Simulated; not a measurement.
# What PBE and CCSD(T) cost for CGaO

CGaO has 3 atoms, and is taken here as neutral and with spin multiplicity 2. A run at the CCSD(T)/def2-QZVPP level (203 basis functions) finished in 10 min, on 1 thread of an Arm Neoverse V1.

Neighbour distances: Ga–C 1.84 Å, C–O 1.16 Å. Single points, computed with an electronic-structure code.

| Method | Basis | Energy (hartree) | Correlation energy (hartree) | Wall time | Hardware | Notes |
| --- | --- | --- | --- | --- | --- | --- |
| BLYP | def2-QZVPP (203 functions) | −2038.28578 | – | 32 s | 1 thread, Arm Neoverse V1 | unrestricted |
| PBE | def2-QZVPP (203 functions) | −2037.80622 | – | 32 s | 1 thread, Arm Neoverse V1 | unrestricted |
| B97M-V | def2-QZVPP (203 functions) | −2037.81468 | – | 65 s | 1 thread, Arm Neoverse V1 | unrestricted |
| r²SCAN | def2-QZVPP (203 functions) | −2038.14297 | – | 48 s | 1 thread, Arm Neoverse V1 | unrestricted |
| HF | def2-QZVPP (203 functions) | −2036.01549 | – | 83 s | 1 thread, Arm Neoverse V1 | unrestricted |
| B3LYP | def2-QZVPP (203 functions) | −2038.26828 | – | 24 s | 1 thread, Arm Neoverse V1 | unrestricted |
| PBE0 | def2-QZVPP (203 functions) | −2037.83126 | – | 14 s | 1 thread, Arm Neoverse V1 | unrestricted |
| ωB97M-V | def2-QZVPP (203 functions) | −2038.08126 | – | 33 s | 1 thread, Arm Neoverse V1 | unrestricted |
| B2PLYP | def2-QZVPP (203 functions) | −2037.72832 | – | 25 s | 1 thread, Arm Neoverse V1 | 16 frozen orbitals; unrestricted |
| MP2 | cc-pVDZ (55 functions) | −2036.25068 | −0.35191 | 3.2 s | 1 thread, Arm Neoverse V2 | 11 frozen orbitals; unrestricted |
| RPA@PBE | cc-pVDZ (55 functions) | −2036.39292 | −0.53083 | 7.5 s | 1 thread, Arm Neoverse V2 | 16 frozen orbitals; unrestricted |
| CCSD(T) | def2-TZVPP (110 functions) | −2036.41182 | −0.44556 | 20 s | 1 × NVIDIA H100 + 2 threads, AMD EPYC 7R13 (Zen 3) | 16 frozen orbitals; restricted open-shell |
| CCSD(T) | def2-QZVPP (203 functions) | −2036.48418 | −0.47264 | 10 min | 1 thread, Arm Neoverse V1 | 16 frozen orbitals; restricted open-shell |
| CCSDT(Q) | cc-pVDZ (55 functions) | −2036.26597 | −0.37054 | 35 s | 1 thread, Arm Neoverse V2 | 16 frozen orbitals; restricted open-shell |

No ratio to PBE/def2-QZVPP is drawn for the higher levels, because of different hardware or settings or searches for a lower state.

The CCSD(T)/def2-QZVPP run was launched with `dft run in.yaml --threads 1 --pin off --events-out ev --progress --plain --max-ram 2393MiB`.

Times are wall-clock times, each measured once on a host shared with other jobs, which makes it rough. Other jobs may have used the GPU too. The program was a development build of December 2026, and later builds may differ in speed. Unless noted, its times include a search for a lower state from other starts. Results belong to these settings; their convergence is not shown here.
